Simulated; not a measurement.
The cost of calculations on C2H6O2Zn

C2H6O2Zn (SMILES C[O][Zn][O]C) has 11 atoms, and is taken here as neutral and with spin multiplicity 1. A run at the CCSD(T)/def2-TZVPP level (272 basis functions) finished in 5.9 min, on 4 threads of an Arm Neoverse V2. Every run below took under ten minutes.

Neighbour distances: Zn–O 1.76 Å, C–O 1.40 Å, C–H 1.10 Å. Single points, run with an electronic-structure code. Each one ran with 4 threads of an Arm Neoverse V2.

Method        Basis                       Energy (hartree)  Correlation energy (hartree)  HOMO–LUMO gap (eV)  Dipole (D)  Wall time  Notes
BLYP-D4       def2-TZVPP (272 functions)  −2009.79795       –                             4.05                –           2.1 s
revPBE-D4     def2-TZVPP (272 functions)  −2009.58847       –                             4.14                –           2.1 s
B97M-V        def2-TZVPP (272 functions)  −2009.35833       –                             4.54                –           11 s
r²SCAN-D4     def2-TZVPP (272 functions)  −2009.62604       –                             4.68                1.31        5.5 s      also forces
CAM-B3LYP-D4  def2-TZVPP (272 functions)  −2009.78973       –                             8.85                –           4.2 s
HSE06-D4      def2-TZVPP (272 functions)  −2009.24296       –                             5.74                –           4.0 s
PBE0-D4       def2-TZVPP (272 functions)  −2009.25642       –                             6.51                –           3.7 s
B2PLYP        def2-TZVPP (272 functions)  −2009.31243       –                             –                   –           6.5 s      13 frozen orbitals
MP2           def2-QZVPP (508 functions)  −2008.33661       −1.43339                      –                   –           27 s       13 frozen orbitals
RPA@PBE       def2-TZVPP (272 functions)  −2008.71686       −1.95912                      –                   –           7.0 s      13 frozen orbitals
CCSD(T)       def2-TZVPP (272 functions)  −2008.20895       −1.36063                      –                   –           5.9 min    13 frozen orbitals

With matching settings and hardware, B2PLYP/def2-TZVPP took about 3.0 times as long as BLYP-D4/def2-TZVPP, RPA@PBE/def2-TZVPP about 3.3 times and CCSD(T)/def2-TZVPP about 160 times. No ratio to BLYP-D4/def2-TZVPP is drawn for r²SCAN-D4/def2-TZVPP or MP2/def2-QZVPP, since the runs differ in settings.

The CCSD(T)/def2-TZVPP run was launched with:
    dft run in.yaml --threads 4 --pin off --events-out ev --progress --plain --max-ram 10444MiB

Times are wall-clock times, each measured once on a host shared with other jobs, which makes it rough. The program was a development build of December 2026, and later builds may differ in speed. Unless noted, its times include a search for a lower state from other starts. Results belong to these settings; their convergence is not shown here.
